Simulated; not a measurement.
# CsCd3Br4 at 2 levels of theory: results, times and hardware

The system is a crystal of composition CsCd3Br4. A run at the r²SCAN level (8 atoms, 6×6×4 k mesh) took 30 s, on 1 thread of an Intel Xeon 6975P-C (Granite Rapids).

Cell: 8 atoms, space group P4/mmm, edges of 5.492, 5.492 and 8.829 Å, angles of 90°, 33.28 Å³ per atom. Single points with forces and stress, run with an electronic-structure code. Settings: no spin polarisation. Hardware for each run: 1 thread of an Intel Xeon 6975P-C (Granite Rapids).
- PBE (plane waves to 420 eV with PAW; 4×4×4 mesh): 8.0 s; no gap, pressure 0.0 GPa, largest force 0.006 eV/Å
- r²SCAN (plane waves to 500 eV with PAW; 6×6×4 mesh): 30 s; no gap, pressure −1.0 GPa, largest force 0.048 eV/Å

No ratio is drawn from the two times, since the runs differ in settings.

The r²SCAN run was launched with `dft run input.yaml --threads 1 --pin off --max-ram 2560MiB --backend cpu --events-out ev --progress --plain --runs-dir out`.

Times are wall-clock times, each measured once on a shared host, where other jobs can slow it. The program was a development build of December 2026, and later builds may differ in speed. The results hold for the settings shown, and need not be converged.
